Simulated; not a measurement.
C4H10AlB at 2 levels of theory: results, times and hardware

C4H10AlB (SMILES C=CBC[CH2][AlH2]) has 16 atoms, and is taken here as neutral and with spin multiplicity 1. A run at the r²SCAN-D4/def2-SVP level (138 basis functions) finished in 1.8 s, on 4 threads of an Arm Neoverse V1. Every run below took under ten seconds.

Neighbour distances include: Al–C 2.00 Å, C–C 1.33 to 1.57 Å, B–C 1.55 to 1.56 Å, Al–H 1.55 Å. Single points, run with an electronic-structure code. Hardware for each run: 4 threads of an Arm Neoverse V1.

Method     Basis                     Energy (hartree)  Wall time  Notes
r²SCAN-D4  def2-SVP (138 functions)  −425.29814        1.8 s      no search from other starts
HF         STO-3G (44 functions)     −418.77655        0.16 s

No cost ratio is given, since the runs differ in settings.

The r²SCAN-D4/def2-SVP run was launched with:
    dft run input.yaml --threads 4 --pin off --max-ram 7830MiB --events-out events.jsonl --progress --plain --runs-dir runs

Times are wall-clock times, each measured once on a shared host, where other jobs can slow it. The program was a development build of December 2026, and later builds may differ in speed. Unless noted, its times include a search for a lower state from other starts. The results hold for the settings shown, and need not be converged.
